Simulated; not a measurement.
# The cost of calculations on Ge7Si9

The system is a crystal of composition Ge7Si9. A run at the HSE06 level (16 atoms, 2×2×2 k mesh) finished in 2.6 min, on 4 threads of an Arm Neoverse N1.

Cell: 16 atoms, space group Cm, edges of 6.431, 7.786 and 7.785 Å, angles of 120°, 90° and 90°, 21.10 Å³ per atom. Single points with bands on a path, run with an electronic-structure code. Settings: no spin polarisation. Hardware for each run: 4 threads of an Arm Neoverse N1.

| Method | Basis | k mesh | Gap (eV) | Pressure (GPa) | Largest force (eV/Å) | Wall time | Notes |
| --- | --- | --- | --- | --- | --- | --- | --- |
| PBEsol | PAW, 420 eV | 2×2×2 | 0.07 | 0.2 | 0.097 | 8.3 s | also forces and stress |
| r²SCAN | PAW, 500 eV | 6×6×6 | 0.37 | 0.4 | 0.038 | 3.8 min | also forces and stress |
| HSE06 | PAW, 420 eV | 2×2×2 | 0.73 | – | – | 2.6 min |  |

No ratio to PBEsol is drawn for r²SCAN or HSE06, since the runs differ in settings. From PBEsol to HSE06 the gap goes from 0.07 to 0.73 eV.

The HSE06 run was launched with `dft run input.yaml --threads 4 --pin off --max-ram 10240MiB --backend cpu --events-out ev --progress --plain --runs-dir out`.

Times are wall-clock times, each measured once on a host shared with other jobs, which makes it rough. The times of the program are those of a development build of December 2026. Gaps are read on the k mesh, which can miss the band edges. The results hold for the settings shown, and need not be converged.
